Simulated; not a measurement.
# Timings for Mg2Co3O8: PBE, r²SCAN and more

The system is a crystal of composition Mg2Co3O8. A run at the r²SCAN level (13 atoms, 8×8×8 k mesh) took 7.1 min, on 4 threads of an Intel Xeon Platinum 8488C (Sapphire Rapids). Every run below took under ten minutes.

Cell: 13 atoms, space group C2/m, edges of 5.781, 5.781 and 4.803 Å, angles of 106.7°, 106.7° and 58.7°, 9.96 Å³ per atom. Single points with forces, stress, bands on a path, DOS, populations and fields on a grid, run with an electronic-structure code. Settings: an 8×8×8 k mesh; spin-polarised. Hardware for each run: 4 threads of an Intel Xeon Platinum 8488C (Sapphire Rapids).
- PBE (plane waves to 420 eV with PAW; started from an earlier run): 2.5 min; no gap, pressure 0.0 GPa, largest force 0.001 eV/Å, net moment 3.00 μB
- PBEsol (plane waves to 420 eV with PAW): 3.6 min; no gap, pressure −6.8 GPa, largest force 0.411 eV/Å, net moment 3.00 μB
- r²SCAN (plane waves to 500 eV with PAW): 7.1 min; gap 0.15 eV, pressure −6.6 GPa, net moment 3.00 μB

No ratio to PBE is drawn for r²SCAN, since the runs differ in settings.

The r²SCAN run was launched with `dft run input.yaml --threads 4 --pin off --max-ram 9216MiB --backend cpu --events-out ev --progress --plain --runs-dir out`.

Each time is the wall time of a single run on a host shared with other jobs, which makes it rough. The times of the program are those of a development build of December 2026. With spin, its times can include a search for a lower state. Gaps are read on the k mesh, which can miss the band edges. Some runs may not have reached the lowest state. The results hold for the settings shown, and need not be converged.
